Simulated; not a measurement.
# The cost of calculations on FeCu4

The system is a crystal of composition FeCu4. A run at the r²SCAN level (5 atoms, 9×9×9 k mesh) took 3.3 min, on 1 thread of an Arm Neoverse V1.

Cell: 5 atoms, space group R-3m, edges of 10.593 Å, angles of 13.8°, 11.82 Å³ per atom. Single points with forces and stress, run with an electronic-structure code.
- PBE (plane waves to 420 eV with PAW; 18×18×18 mesh; no spin polarisation): 76 s on 1 thread of an Intel Xeon at 2.6 GHz (Ice Lake); no gap, pressure −3.4 GPa, largest force 0.259 eV/Å
- r²SCAN (plane waves to 500 eV with PAW; 9×9×9 mesh; spin-polarised; also populations): 3.3 min on 1 thread of an Arm Neoverse V1; no gap, pressure −2.8 GPa, largest force 0.151 eV/Å, net moment 2.86 μB

No cost ratio is given, since the runs differ in hardware and settings.

The r²SCAN run was launched with `dft run input.yaml --threads 1 --pin off --max-ram 2560MiB --backend cpu --events-out ev --progress --plain --runs-dir out`.

Times are wall-clock times, each measured once on a host shared with other jobs, which makes it rough. The times of the program are those of a development build of December 2026. Some runs may not have reached the lowest state. The results hold for the settings shown, and need not be converged.
